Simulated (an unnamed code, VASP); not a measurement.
# Timings for Sc3InN4: PBE, HSE06 and more

The system is a crystal of composition Sc3InN4. A run at the HSE06 level (8 atoms, 4×4×2 k mesh) needed 93 s in the unnamed code, on 4 threads of an Arm Neoverse V1.

Cell: 8 atoms, space group Pmm2, edges of 4.552, 3.727 and 6.468 Å, angles of 90°, 13.72 Å³ per atom. Single points with forces, stress and bands on a path, run with the unnamed code. Settings: no spin polarisation. Each one ran with 4 threads of an Arm Neoverse V1.

| Method | Basis | k mesh | Gap (eV) | Pressure (GPa) | Largest force (eV/Å) | Wall time | Notes |
| --- | --- | --- | --- | --- | --- | --- | --- |
| PBE | PAW, 420 eV | 6×8×4 | 1.45 | 2.4 | 0.152 | 16 s |  |
| r²SCAN | PAW, 500 eV | 6×8×4 | 1.81 | 0.0 | 0.003 | 25 s | also fields on a grid |
| HSE06 | PAW, 420 eV | 4×4×2 | 2.39 | −1.1 | 0.048 | 93 s |  |
| PBE0 | PAW, 420 eV | 4×4×2 | 3.08 | −1.1 | 0.052 | 1.7 min | also fields on a grid |

No ratio to PBE is drawn for r²SCAN, HSE06 or PBE0, since the runs differ in settings.

Starting cell: 8 atoms, space group Pmm2, edges of 4.578, 3.743 and 6.500 Å, angles of 90°, 13.92 Å³ per atom. Relaxation of cell and atoms, computed with VASP 6.6.1. Settings: plane waves to 660 eV with PAW (In_d, N, Sc_sv); a 6×6×4 k mesh; no spin polarisation. r²SCAN result: relaxed volume 13.82 Å³/atom, gap 1.78 eV.

The HSE06 run was launched with `dft run input.yaml --threads 4 --pin off --max-ram 6451MiB --backend cpu --events-out ev --progress --plain --runs-dir out`.

Times are wall-clock times, each measured once on a host shared with other jobs, which makes it rough. The unnamed code was a development build of December 2026, and later builds may differ in speed. Gaps are read on the k mesh, which can miss the band edges. The results hold for the settings shown, and need not be converged.
